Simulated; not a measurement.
# SeSO at 3 levels of theory: results, times and hardware

SeSO (SMILES O=S=[Se]) has 3 atoms, and is taken here as neutral and with spin multiplicity 1. A run at the CCSD(T)/def2-TZVPP level (121 basis functions) took 19 s, on 1 thread of an Arm Neoverse V1. Every run below took under a minute.

Neighbour distances: Se–S 2.07 Å, S–O 1.49 Å. Single points, run with an electronic-structure code. Each run used 1 thread of an Arm Neoverse V1.

| Method | Basis | Energy (hartree) | Correlation energy (hartree) | HOMO–LUMO gap (eV) | Dipole (D) | Wall time | Notes |
| --- | --- | --- | --- | --- | --- | --- | --- |
| PBE0 | def2-TZVPD (143 functions) | −2874.49606 | – | 3.42 | 1.62 | 5.4 s | also forces |
| CCSD(T) | def2-TZVPP (121 functions) | −2872.96060 | −0.73592 | – | – | 19 s | 15 frozen orbitals |

No ratio is drawn from the two times, since the runs differ in settings.

Another geometry was used too. Neighbour distances: Se–S 2.06 Å, S–O 1.45 Å. Single point, run with an electronic-structure code. Settings: def2-SVP (64 functions); no search from other starts. r²SCAN-D4 took 1.4 s on 1 thread of an Arm Neoverse V1. Result: energy −2874.38626 hartree.

The CCSD(T)/def2-TZVPP run was launched with `dft run input.yaml --threads 1 --pin off --max-ram 2610MiB --events-out events.jsonl --progress --plain --runs-dir runs`.

Times are wall-clock times, each measured once on a shared host, where other jobs can slow it. The program was a development build of December 2026, and later builds may differ in speed. Unless noted, its times include a search for a lower state from other starts. The results hold for the settings shown, and need not be converged.
